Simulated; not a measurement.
# CH5NO2Sn: results and run times by method

CH5NO2Sn (SMILES O=C[NH][SnH2][OH]) has 10 atoms, and is taken here as neutral and with spin multiplicity 1. A run at the CCSD(T)/def2-TZVPP level (244 basis functions) needed 4.1 min, on 4 threads of an Arm Neoverse V2. Every run below took under five minutes.

Neighbour distances include: Sn–O 1.95 Å, Sn–N 2.07 Å, C–O 1.22 Å, C–N 1.34 Å. Single points, run with an electronic-structure code. Settings: core potential. Each run used 4 threads of an Arm Neoverse V2.

| Method | Basis | Energy (hartree) | Correlation energy (hartree) | HOMO–LUMO gap (eV) | Dipole (D) | Wall time | Notes |
| --- | --- | --- | --- | --- | --- | --- | --- |
| PBE-D4 | def2-TZVPP (244 functions) | −460.48189 | – | 5.00 | 3.29 | 2.3 s | also forces |
| r²SCAN-D4 | def2-TZVPP (244 functions) | −460.70840 | – | 5.65 | 3.42 | 4.3 s | also forces |
| B3LYP-D4 | def2-TZVPP (244 functions) | −460.83820 | – | 6.97 | 3.51 | 4.3 s | also forces |
| PBE0-D4 | def2-TZVPP (244 functions) | −460.48959 | – | 7.50 | – | 2.6 s |  |
| ωB97X-V | def2-TZVPP (244 functions) | −460.65246 | – | 11.86 | – | 7.5 s |  |
| B2PLYP | def2-TZVPP (244 functions) | −460.36842 | – | – | – | 5.5 s | 8 frozen orbitals |
| MP2 | def2-QZVPP (460 functions) | −459.90036 | −1.44684 | – | – | 18 s | 8 frozen orbitals |
| CCSD(T) | def2-TZVPP (244 functions) | −459.66462 | −1.22510 | – | – | 4.1 min | 8 frozen orbitals |

On like hardware and at like settings, r²SCAN-D4/def2-TZVPP took about 1.8 times as long as PBE-D4/def2-TZVPP, and B3LYP-D4/def2-TZVPP about 1.9 times. No ratio to PBE-D4/def2-TZVPP is drawn for the other higher levels, since the runs differ in settings.

The CCSD(T)/def2-TZVPP run was launched with `dft run in.yaml --threads 4 --pin off --events-out ev --progress --plain --max-ram 10444MiB`.

Times are wall-clock times, each measured once on a shared host, where other jobs can slow it. The times of the program are those of a development build of December 2026. Unless noted, its times include a search for a lower state from other starts. The results hold for the settings shown, and need not be converged.
